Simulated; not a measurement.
AlPH: results and run times by method

AlPH has 3 atoms, and is taken here with a charge of +1 and with spin multiplicity 3, which need not be its ground state. A run at the CCSD(T)/def2-QZVPP level (170 basis functions) needed 14 s, on 4 threads of an Arm Neoverse V1. Every run below took under a minute.

Neighbour distances: Al–P 2.39 Å, P–H 1.43 Å. Single points, computed with an electronic-structure code.

Method    Basis                       Energy (hartree)  Correlation energy (hartree)  Wall time  Hardware                                            Notes
PBE       6-31G (28 functions)        −583.68559        –                             0.82 s     1 thread, Arm Neoverse V1                           unrestricted
B97M-V    6-31G (28 functions)        −583.83481        –                             3.7 s      1 thread, Arm Neoverse V1                           unrestricted
r²SCAN    6-31G (28 functions)        −583.92272        –                             2.4 s      1 thread, Arm Neoverse V1                           unrestricted; also forces
HF        6-31G (28 functions)        −582.88433        –                             0.48 s     1 thread, Arm Neoverse V1                           unrestricted
B3LYP     6-31G (28 functions)        −584.01954        –                             1.1 s      1 thread, Arm Neoverse V1                           unrestricted
HSE06     6-31G (28 functions)        −583.72250        –                             1.4 s      1 thread, Arm Neoverse V1                           unrestricted
PBE0      6-31G (28 functions)        −583.73484        –                             1.3 s      1 thread, Arm Neoverse V1                           unrestricted; also forces
B2PLYP    6-31G (28 functions)        −583.70661        –                             1.1 s      1 thread, Arm Neoverse V1                           10 frozen orbitals; unrestricted
RPA@PBE   6-31G (28 functions)        −583.01270        −0.14533                      1.4 s      1 thread, Arm Neoverse V1                           10 frozen orbitals; unrestricted
CCSD(T)   6-31G (28 functions)        −582.96748        −0.08315                      1.5 s      1 thread, Arm Neoverse V1                           10 frozen orbitals; unrestricted
CCSD(T)   def2-TZVPP (98 functions)   −583.15806        −0.18934                      8.0 s      1 × NVIDIA H100 + 2 threads, AMD EPYC 7R13 (Zen 3)  10 frozen orbitals; unrestricted
CCSD(T)   def2-QZVPP (170 functions)  −583.18411        −0.19940                      14 s       4 threads, Arm Neoverse V1                          10 frozen orbitals; unrestricted
CCSDT(Q)  6-31G (28 functions)        −582.96807        −0.08374                      3.2 s      1 thread, Arm Neoverse V1                           10 frozen orbitals; unrestricted
CCSDTQ    6-31G (28 functions)        −582.96808        −0.08374                      26 s       1 thread, Arm Neoverse V1                           10 frozen orbitals; unrestricted
full CI   6-31G (28 functions)        −582.96807        –                             25 s       1 thread, Arm Neoverse V1                           10 frozen orbitals; restricted open-shell

No ratio to PBE/6-31G is drawn for the higher levels, because of different hardware or settings or searches for a lower state. CCSDTQ/6-31G lies 0.60 millihartree below CCSD(T)/6-31G.

The CCSD(T)/def2-QZVPP run was launched with:
    dft run in.yaml --threads 4 --pin off --events-out ev --progress --plain --max-ram 9574MiB

Times are wall-clock times, each measured once on a shared host, where other jobs can slow it. Other jobs may have used the GPU too. The times of the program are those of a development build of December 2026. Unless noted, its times include a search for a lower state from other starts. The results hold for the settings shown, and need not be converged.
